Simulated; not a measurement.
# The cost of calculations on AlBH4Se

AlBH4Se has 7 atoms, and is taken here as neutral and with spin multiplicity 1. A run at the CCSD(T)/def2-TZVPP level (177 basis functions) needed 45 s, on 2 threads of an Arm Neoverse V1.

Neighbour distances include: Al–Se 2.35 Å, B–Se 1.94 Å, Al–B 2.01 Å, Al–H 1.57 Å. No bond of normal length joins AlBH2Se and H2, which come within 2.30 Å. Single points, run with an electronic-structure code. Settings: def2-TZVPP (177 functions). Each run used 2 threads of an Arm Neoverse V1.

| Method | Energy (hartree) | Correlation energy (hartree) | HOMO–LUMO gap (eV) | Wall time | Notes |
| --- | --- | --- | --- | --- | --- |
| PBE-D4 | −2670.68243 | – | – | 2.1 s |  |
| r²SCAN-D4 | −2671.16786 | – | – | 4.5 s |  |
| B3LYP-D4 | −2671.29820 | – | – | 3.1 s |  |
| PBE0-D4 | −2670.78932 | – | 4.35 | 3.0 s |  |
| ωB97M-V | −2671.04502 | – | – | 9.5 s |  |
| CCSD(T) | −2669.27931 | −0.52552 | – | 45 s | 15 frozen orbitals |

On like hardware and at like settings, r²SCAN-D4 took about 2.2 times as long as PBE-D4, ωB97M-V about 4.6 times and CCSD(T) about 22 times.

The CCSD(T) run was launched with `dft run in.yaml --threads 2 --pin off --events-out ev --progress --plain --max-ram 4352MiB`.

Times are wall-clock times, each measured once on a shared host, where other jobs can slow it. The times of the program are those of a development build of December 2026. Unless noted, its times include a search for a lower state from other starts. The results hold for the settings shown, and need not be converged.
